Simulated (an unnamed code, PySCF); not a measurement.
# Timings for CH8BGeN: PBE, CCSD(T) and more

CH8BGeN (SMILES [BH2][GeH]([CH3])[NH2]) has 12 atoms, and is taken here as neutral and with spin multiplicity 1. A run at the CCSD(T)/def2-TZVPP level (253 basis functions) finished in 3.3 min in the unnamed code, on 4 threads of an Arm Neoverse V1.

Neighbour distances include: Ge–N 1.85 Å, Ge–C 1.97 Å, B–Ge 2.06 Å, Ge–H 1.55 Å. Single points, computed with the unnamed code. Hardware for each run: 4 threads of an Arm Neoverse V1.

| Method | Basis | Energy (hartree) | Correlation energy (hartree) | HOMO–LUMO gap (eV) | Dipole (D) | Wall time | Notes |
| --- | --- | --- | --- | --- | --- | --- | --- |
| PBE-D4 | def2-TZVPP (253 functions) | −2199.06003 | – | 2.27 | 1.41 | 2.7 s | also forces |
| r²SCAN-D4 | def2-TZVPP (253 functions) | −2199.46424 | – | 2.91 | 1.42 | 5.5 s | also forces |
| B3LYP-D4 | def2-TZVPP (253 functions) | −2199.62337 | – | 4.20 | 1.38 | 4.8 s | also forces |
| PBE0-D4 | def2-TZVPP (253 functions) | −2199.13831 | – | 4.66 | – | 3.1 s |  |
| ωB97X-V | def2-TZVPP (253 functions) | −2199.32731 | – | 9.27 | – | 8.5 s |  |
| B2PLYP | def2-TZVPP (253 functions) | −2199.06763 | – | – | – | 6.0 s | 12 frozen orbitals |
| MP2 | def2-QZVPP (500 functions) | −2198.16124 | −1.05503 | – | – | 26 s | 12 frozen orbitals |
| CCSD(T) | def2-TZVPP (253 functions) | −2197.88844 | −0.82996 | – | – | 3.3 min | 12 frozen orbitals |

With matching settings and hardware, r²SCAN-D4/def2-TZVPP took about 2.1 times as long as PBE-D4/def2-TZVPP, and B3LYP-D4/def2-TZVPP about 1.8 times. No ratio to PBE-D4/def2-TZVPP is drawn for the other higher levels, since the runs differ in settings.

Neighbour distances include: Ge–N 1.85 Å, Ge–C 1.97 Å, B–Ge 2.06 Å, Ge–H 1.55 Å. Single points with forces, run with PySCF 2.14.0. Each one ran with 1 thread of an Intel Xeon at 2.7 GHz.

| Method | Basis | Energy (hartree) | Correlation energy (hartree) | HOMO–LUMO gap (eV) | Dipole (D) | Notes |
| --- | --- | --- | --- | --- | --- | --- |
| PBE | def2-SVPD (162 functions) | −2198.65735 | – | 2.31 | 1.41 |  |
| r²SCAN | 6-31G** (114 functions) | −2199.11957 | – | 2.88 | 1.58 |  |
| HF | def2-SVP (114 functions) | −2196.65063 | – | 11.63 | 1.45 |  |
| PBE0 | def2-SVP (114 functions) | −2198.72599 | – | 4.53 | 1.47 |  |
| MP2 | def2-SVPD (162 functions) | −2197.32337 | −0.66232 | – | – | 12 frozen orbitals |

The CCSD(T)/def2-TZVPP run was launched with `dft run in.yaml --threads 4 --pin off --events-out ev --progress --plain --max-ram 10444MiB`.

Each time is the wall time of a single run on a host shared with other jobs, which makes it rough. The times of the unnamed code are those of a development build of December 2026. Unless noted, its times include a search for a lower state from other starts. Results belong to these settings; their convergence is not shown here.
